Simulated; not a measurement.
# The cost of calculations on C2HSi2

C2HSi2 has 5 atoms, and is taken here as neutral and with spin multiplicity 2. A run at the CCSD(T)/def2-TZVPP level (160 basis functions) finished in 2.0 min, on 2 threads of an Arm Neoverse V1.

Neighbour distances: Si–Si 2.29 Å, Si–C 1.81 to 1.85 Å, C–H 1.08 Å. Single points, run with an electronic-structure code. Settings: def2-TZVPP (160 functions); unrestricted. Each run used 2 threads of an Arm Neoverse V1.

| Method | Energy (hartree) | Correlation energy (hartree) | Wall time | Notes |
| --- | --- | --- | --- | --- |
| PBE-D4 | −655.26095 | – | 9.5 s |  |
| r²SCAN-D4 | −655.54560 | – | 19 s |  |
| B3LYP-D4 | −655.68094 | – | 7.5 s |  |
| PBE0-D4 | −655.30247 | – | 9.5 s |  |
| ωB97M-V | −655.57020 | – | 24 s |  |
| CCSD(T) | −654.56816 | −0.56323 | 2.0 min | 12 frozen orbitals |

No ratio to PBE-D4 is drawn for the higher levels, because of different settings or searches for a lower state. ⟨S²⟩ of the unrestricted determinant reaches 1.34, against 0.75 for a pure spin state. The T1 diagnostic reaches 0.069, so coupled cluster is less dependable here than usual.

The CCSD(T) run was launched with `dft run in.yaml --threads 2 --pin off --events-out ev --progress --plain --max-ram 4352MiB`.

Times are wall-clock times, each measured once on a shared host, where other jobs can slow it. The times of the program are those of a development build of December 2026. Unless noted, its times include a search for a lower state from other starts. Results belong to these settings; their convergence is not shown here.
